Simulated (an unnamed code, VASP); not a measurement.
# TiZnF6: results and run times by method

The system is a crystal of composition TiZnF6. A run at the r²SCAN+U level (8 atoms, 4×4×4 k mesh) needed 7.7 min in VASP, with 4 MPI ranks on an AMD EPYC 9R14 (Zen 4).

Starting cell: 8 atoms, space group R-3, edges of 5.518 Å, angles of 58.1°, 14.20 Å³ per atom. Relaxation of cell and atoms, run with the unnamed code. Settings: plane waves to 420 eV with PAW; a 6×6×6 k mesh; no spin polarisation. PBE result: relaxed volume 14.53 Å³/atom, gap 4.42 eV.

Another cell: 8 atoms, space group R-3, edges of 5.033, 5.033 and 5.475 Å, angles of 117.4°, 117.4° and 60°, 12.72 Å³ per atom. Single point with forces, stress and populations, computed with VASP 6.6.1. Settings: plane waves to 660 eV with PAW (F, Ti_sv, Zn); a 4×4×4 k mesh; spin-polarised; symmetry off. r²SCAN+U (U = 3.72 eV on Ti) took 7.7 min with 4 MPI ranks on an AMD EPYC 9R14 (Zen 4). Result: gap 5.50 eV, pressure −2.1 GPa, largest force 1.055 eV/Å.

The forces show that the atoms are well away from equilibrium. The time of r²SCAN+U includes a first step with PBE, which took 1.8 min.

Each step of the r²SCAN+U run was launched with `mpirun -np 4 vasp_std > vasp.out`.

Each time is the wall time of a single run on a host shared with other jobs, which makes it rough. Gaps are read on the k mesh, which can miss the band edges. The results hold for the settings shown, and need not be converged.
